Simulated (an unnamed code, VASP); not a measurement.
# Timings for LiNiPO4: r²SCAN

The system is a crystal of composition LiNiPO4. A run at the r²SCAN level (14 atoms, 6×6×4 k mesh) took 16 min in VASP, with 4 MPI ranks on an AMD EPYC 7R43 (Zen 3).

Cell: 14 atoms, space group Cmcm, edges of 4.867, 4.867 and 6.124 Å, angles of 90°, 90° and 113.2°, 9.52 Å³ per atom. Single point with forces, stress, populations and field gradients, run with VASP 6.6.1. Settings: plane waves to 520 eV with PAW (Li_sv, Ni, O, P); a 6×6×4 k mesh; spin-polarised. r²SCAN took 16 min with 4 MPI ranks on an AMD EPYC 7R43 (Zen 3). Result: gap 2.48 eV, largest force 0.518 eV/Å, net moment 4.00 μB.

The forces show that the atoms are well away from equilibrium. The time of r²SCAN includes a first step with PBE, which took 2.8 min. A busy host probably lengthened the run of r²SCAN.

Another cell: 14 atoms, space group Cmcm, edges of 4.838, 4.838 and 6.088 Å, angles of 90°, 90° and 113.2°, 9.35 Å³ per atom. Single point with forces, stress, bands on a path, DOS, populations and fields on a grid, run with the unnamed code. Settings: plane waves to 420 eV with PAW; a 6×6×4 k mesh; no spin polarisation; started from an earlier run; LDA. Result: no gap, pressure −0.5 GPa, largest force 2.202 eV/Å.

The forces show that the atoms are well away from equilibrium.

Each step of the r²SCAN run was launched with `mpirun -np 4 vasp_std > vasp.out`.

Each time is the wall time of a single run on a shared host, where other jobs can slow it. The unnamed code was a development build of December 2026. Gaps are read on the k mesh, which can miss the band edges. Results belong to these settings; their convergence is not shown here.
